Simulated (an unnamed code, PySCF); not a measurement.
C2H10BOPSi: results and run times by method

C2H10BOPSi (SMILES COB(C)P[SiH3]) has 16 atoms, and is taken here as neutral and with spin multiplicity 1. A run at the CCSD(T)/def2-SVP level (142 basis functions) needed 22 s in the unnamed code, on 4 threads of an Arm Neoverse V1.

Neighbour distances include: Si–P 2.26 Å, B–P 1.94 Å, C–O 1.42 Å, B–O 1.36 Å. Single points, computed with the unnamed code. Each run used 4 threads of an Arm Neoverse V1.

Method   Basis                       Energy (hartree)  Correlation energy (hartree)  Wall time  Notes
MP2      def2-TZVPP (348 functions)  −811.89532        −0.97071                      9.0 s      14 frozen orbitals
CCSD(T)  def2-SVP (142 functions)    −811.38485        −0.88419                      22 s       14 frozen orbitals

No ratio is drawn from the two times, since the runs differ in settings.

Another geometry was used too. Neighbour distances include: Si–P 2.34 Å, B–P 1.95 Å, C–O 1.45 Å, B–O 1.29 Å. TDDFT calculation with polarisability, run with PySCF 2.14.0 (with in-house routines). Settings: def2-SVPD (211 functions); density fitting; CAM-B3LYP (5 singlets and 2 triplets). Result: lowest singlet excitation 5.21 eV, HOMO–LUMO gap 8.51 eV.

Another geometry was used too. Neighbour distances include: Si–P 2.22 Å, B–P 1.90 Å, C–O 1.41 Å, B–O 1.34 Å. Single point, computed with the unnamed code. Settings: def2-SVP (142 functions); no search from other starts. r²SCAN-D4 took 2.0 s on 4 threads of an Arm Neoverse V1. Result: energy −812.70848 hartree.

The CCSD(T)/def2-SVP run was launched with:
    dft run input.yaml --threads 4 --pin off --max-ram 7830MiB --events-out events.jsonl --progress --plain --runs-dir runs

Each time is the wall time of a single run on a host shared with other jobs, which makes it rough. The unnamed code was a development build of December 2026, and later builds may differ in speed. Unless noted, its times include a search for a lower state from other starts. The results hold for the settings shown, and need not be converged.
